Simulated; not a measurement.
C8H24N4Sn at 10 levels of theory: results, times and hardware

C8H24N4Sn has 37 atoms, and is taken here as neutral and with spin multiplicity 1. A run at the CCSD(T)/def2-SVP level (298 basis functions) needed 17 s, on one NVIDIA H100 GPU and 4 threads of an AMD EPYC 7R13 (Zen 3). Every run below took under a minute.

Neighbour distances: Sn–N 2.04 Å, C–N 1.44 Å, C–H 1.10 to 1.11 Å. Single points, computed with an electronic-structure code. Settings: core potential. Each run used one NVIDIA H100 GPU and 4 threads of an AMD EPYC 7R13 (Zen 3).

Method     Basis                     Energy (hartree)  Wall time  Notes
LDA        def2-TZVPP                −747.63365        5.2 s      also forces
PBE-D4     def2-TZVPP                −752.08806        11 s       also forces
B97M-V     def2-TZVPP                −752.74891        8.3 s      also forces
r²SCAN-D4  def2-TZVPP                −752.54193        11 s       also forces
B3LYP-D4   def2-TZVPP                −752.92432        5.5 s      also forces
PBE0-D4    def2-TZVPP                −752.16222        7.2 s      also forces
ωB97M-V    def2-TZVPP                −752.45712        18 s       also forces
B2PLYP     def2-TZVPP                −752.08178        11 s
MP2        def2-TZVPP                −750.81326        5.8 s
CCSD(T)    def2-SVP (298 functions)  −749.77780        17 s

No ratio to PBE-D4/def2-TZVPP is drawn for the higher levels, because of different settings or a GPU on a shared host.

Each time is the wall time of a single run on a shared host, where other jobs can slow it. Other jobs may have used the GPU too. The times of the program are those of a development build of December 2026. Unless noted, its times include a search for a lower state from other starts. Results belong to these settings; their convergence is not shown here.
